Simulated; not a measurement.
Timings for C2H5AlSi: LDA, CCSD(T) and more

C2H5AlSi (SMILES C=[C]1[AlH][SiH2]1) has 9 atoms, and is taken here as neutral and with spin multiplicity 1. A run at the CCSD(T)/def2-TZVPP level (216 basis functions) finished in 65 s, on 2 threads of an Arm Neoverse V1. Every run below took under five minutes.

Neighbour distances include: Al–Si 2.35 Å, Si–C 1.89 Å, Al–C 1.93 Å, C–C 1.34 Å. Single points, run with an electronic-structure code. Hardware for each run: 2 threads of an Arm Neoverse V1.

Method      Basis                       Energy (hartree)  Correlation energy (hartree)  HOMO–LUMO gap (eV)  Dipole (D)  Wall time  Notes
LDA         def2-TZVPP (216 functions)  −608.13072        –                             2.31                –           1.8 s
revPBE-D4   def2-TZVPP (216 functions)  −610.98086        –                             2.46                –           2.6 s
B97M-V      def2-TZVPP (216 functions)  −610.96835        –                             2.77                –           13 s
r²SCAN-D4   def2-TZVPP (216 functions)  −610.98952        –                             2.78                1.06        7.0 s      also forces
HSE06-D4    def2-TZVPP (216 functions)  −610.74354        –                             3.41                –           4.3 s
PBE0-D4     def2-TZVPP (216 functions)  −610.76117        –                             4.16                –           4.0 s
r²SCANh-D4  def2-TZVPP (216 functions)  −610.98143        –                             3.42                –           7.0 s
B2PLYP      def2-TZVPP (216 functions)  −610.77711        –                             –                   –           7.0 s      12 frozen orbitals
MP2         def2-QZVPP (404 functions)  −610.01016        −0.54816                      –                   –           26 s       12 frozen orbitals
RPA@PBE     def2-TZVPP (216 functions)  −610.30945        −0.91840                      –                   –           6.5 s      12 frozen orbitals
CCSD(T)     def2-TZVPP (216 functions)  −610.02714        −0.58403                      –                   –           65 s       12 frozen orbitals

At the same numerical settings on the same kind of machine, B2PLYP/def2-TZVPP took about 4.0 times as long as LDA/def2-TZVPP, RPA@PBE/def2-TZVPP about 3.7 times and CCSD(T)/def2-TZVPP about 37 times. No ratio to LDA/def2-TZVPP is drawn for r²SCAN-D4/def2-TZVPP or MP2/def2-QZVPP, since the runs differ in settings.

The CCSD(T)/def2-TZVPP run was launched with:
    dft run in.yaml --threads 2 --pin off --events-out ev --progress --plain --max-ram 4352MiB

Times are wall-clock times, each measured once on a host shared with other jobs, which makes it rough. The times of the program are those of a development build of December 2026. Unless noted, its times include a search for a lower state from other starts. Results belong to these settings; their convergence is not shown here.
